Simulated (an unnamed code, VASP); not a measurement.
Al32N31: results and run times by method

The system is a supercell of composition Al32N31 with a charge of −1 per cell. A run at the HSE06 level (63 atoms, 1×1×1 shifted k mesh) took 8.1 s in the unnamed code, on one NVIDIA GB200 GPU and 8 threads of an Arm Neoverse V2.

Cell: 63 atoms, edges of 8.755 Å, angles of 90°, 10.65 Å³ per atom. Single point with forces, populations and analysis of states, computed with the unnamed code. Settings: plane waves to 420 eV with PAW; a 1×1×1 shifted k mesh; no spin polarisation; symmetry off. HSE06 took 8.1 s on one NVIDIA GB200 GPU and 8 threads of an Arm Neoverse V2. Result: gap 1.36 eV, largest force 0.161 eV/Å.

The cell is the same as above. Single point with forces, stress and fields on a grid, run with VASP 6.6.1. Settings: plane waves to 520 eV with PAW (Al, N); a 1×1×1 shifted k mesh; no spin polarisation; symmetry off; PBEsol. Result: largest force 0.111 eV/Å.

The HSE06 run was launched with:
    dft run in.yaml --threads 8 --pin off --max-ram 118750MiB --runs-dir r --events-out ev --progress --plain --backend cuda --devices 0, --max-vram 170GiB

Times are wall-clock times, each measured once on a host shared with other jobs, which makes it rough. Other jobs may have used the GPU too. The times of the unnamed code are those of a development build of December 2026. Gaps lie between the cell's highest filled and lowest empty level on the k mesh. The 1×1×1 mesh is coarse, and a denser one would cost more. Results belong to these settings; their convergence is not shown here.
